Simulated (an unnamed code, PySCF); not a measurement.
# How long does CCSD(T) take for GaAsH3F3?

GaAsH3F3 (SMILES [F][Ga-]([F])([F])[AsH3+]) has 8 atoms, and is taken here as neutral and with spin multiplicity 1. A run at the CCSD(T)/def2-TZVPP level (231 basis functions) finished in 5.2 min in the unnamed code, on 4 threads of an Arm Neoverse V2.

Neighbour distances: Ga–As 2.58 Å, Ga–F 1.75 Å, As–H 1.50 Å. Single points, computed with the unnamed code. Each run used 4 threads of an Arm Neoverse V2.

| Method | Basis | Energy (hartree) | Correlation energy (hartree) | HOMO–LUMO gap (eV) | Dipole (D) | Wall time | Notes |
| --- | --- | --- | --- | --- | --- | --- | --- |
| LDA | def2-TZVPP (231 functions) | −4454.09167 | – | 6.14 | – | 1.3 s |  |
| revPBE-D4 | def2-TZVPP (231 functions) | −4461.91728 | – | 6.31 | – | 2.0 s |  |
| B97M-V | def2-TZVPP (231 functions) | −4461.44002 | – | 6.93 | – | 11 s |  |
| r²SCAN-D4 | def2-TZVPP (231 functions) | −4462.19407 | – | 7.05 | 6.14 | 5.5 s | also forces |
| HSE06-D4 | def2-TZVPP (231 functions) | −4461.51108 | – | 7.94 | – | 4.1 s |  |
| PBE0-D4 | def2-TZVPP (231 functions) | −4461.52225 | – | 8.70 | – | 3.6 s |  |
| r²SCANh-D4 | def2-TZVPP (231 functions) | −4462.16036 | – | 7.91 | – | 6.5 s |  |
| B2PLYP | def2-TZVPP (231 functions) | −4461.44093 | – | – | – | 6.5 s | 21 frozen orbitals |
| MP2 | def2-QZVPP (439 functions) | −4459.75189 | −1.86377 | – | – | 24 s | 21 frozen orbitals |
| RPA@PBE | def2-TZVPP (231 functions) | −4459.58953 | −1.90442 | – | – | 6.0 s | 21 frozen orbitals |
| CCSD(T) | def2-TZVPP (231 functions) | −4459.09376 | −1.30645 | – | – | 5.2 min | 21 frozen orbitals |

At the same numerical settings on the same kind of machine, B2PLYP/def2-TZVPP took about 5.0 times as long as LDA/def2-TZVPP, RPA@PBE/def2-TZVPP about 4.6 times and CCSD(T)/def2-TZVPP about 240 times. No ratio to LDA/def2-TZVPP is drawn for r²SCAN-D4/def2-TZVPP or MP2/def2-QZVPP, since the runs differ in settings.

Another geometry was used too. Neighbour distances: Ga–As 2.57 Å, Ga–F 1.75 Å, As–H 1.50 Å. Single points, run with PySCF 2.14.0. Settings: density fitting. Hardware for each run: 2 threads of an AMD EPYC 7R43 (Zen 3).

| Method | Basis | Energy (hartree) | Correlation energy (hartree) | HOMO–LUMO gap (eV) | Dipole (D) | Notes |
| --- | --- | --- | --- | --- | --- | --- |
| PBE-D4 | def2-TZVPP (231 functions) | −4461.41943 | – | 6.25 | 5.93 |  |
| r²SCAN-D4 | def2-TZVPP (231 functions) | −4462.19468 | – | 7.08 | 6.09 |  |
| PBE0-D4 | def2-TZVPP (231 functions) | −4461.52290 | – | 8.69 | 6.16 |  |
| B2PLYP | def2-TZVPP (231 functions) | −4461.44142 | – | – | – | 21 frozen orbitals |
| MP2 | def2-TZVPP (231 functions) | −4459.04943 | −1.26165 | – | – | 21 frozen orbitals |
| CCSD(T) | def2-SVP (121 functions) | −4457.91945 | −1.04599 | – | – | 21 frozen orbitals |

The CCSD(T)/def2-TZVPP run was launched with `dft run in.yaml --threads 4 --pin off --events-out ev --progress --plain --max-ram 10444MiB`.

Each time is the wall time of a single run on a shared host, where other jobs can slow it. The unnamed code was a development build of December 2026, and later builds may differ in speed. Unless noted, its times include a search for a lower state from other starts. The results hold for the settings shown, and need not be converged.
